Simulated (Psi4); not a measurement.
# What HSE06 and MP3 cost for C2H2Br

C2H2Br (SMILES C=[C]Br) has 5 atoms, and is taken here as neutral and with spin multiplicity 4, which need not be its ground state. A run at the MP3/def2-SVPD level (97 basis functions) took 17 s in Psi4, on 1 thread of an Intel Xeon 6975P-C (Granite Rapids). Every run below took under five minutes.

Neighbour distances: C–Br 1.83 Å, C–C 1.30 Å, C–H 1.08 to 1.09 Å. Single points, run with Psi4 1.11. Settings: def2-SVPD (97 functions); unrestricted.

| Method | Energy (hartree) | Correlation energy (hartree) | Dipole (D) | Wall time | Hardware | Notes |
| --- | --- | --- | --- | --- | --- | --- |
| HSE06 | −2650.53955 | – | 0.71 | 28 s | 1 thread, Intel Xeon 6975P-C (Granite Rapids) |  |
| ωB97M-V | −2650.75057 | – | 0.72 | 2.1 min | 1 thread, Intel Xeon Platinum 8124M (Skylake/Cascade Lake) |  |
| B2PLYP | −2650.45354 | – | – | 25 s | 1 thread, Intel Xeon Platinum 8124M (Skylake/Cascade Lake) | 11 frozen orbitals; density fitting for correlation |
| MP3 | −2649.19249 | −0.46000 | – | 17 s | 1 thread, Intel Xeon 6975P-C (Granite Rapids) | 11 frozen orbitals |

No ratio to HSE06 is drawn for B2PLYP or MP3, since the runs differ in hardware or settings.

The MP3 run was launched with `python run.py`.

Each time is the wall time of a single run on a shared host, where other jobs can slow it. The results hold for the settings shown, and need not be converged.
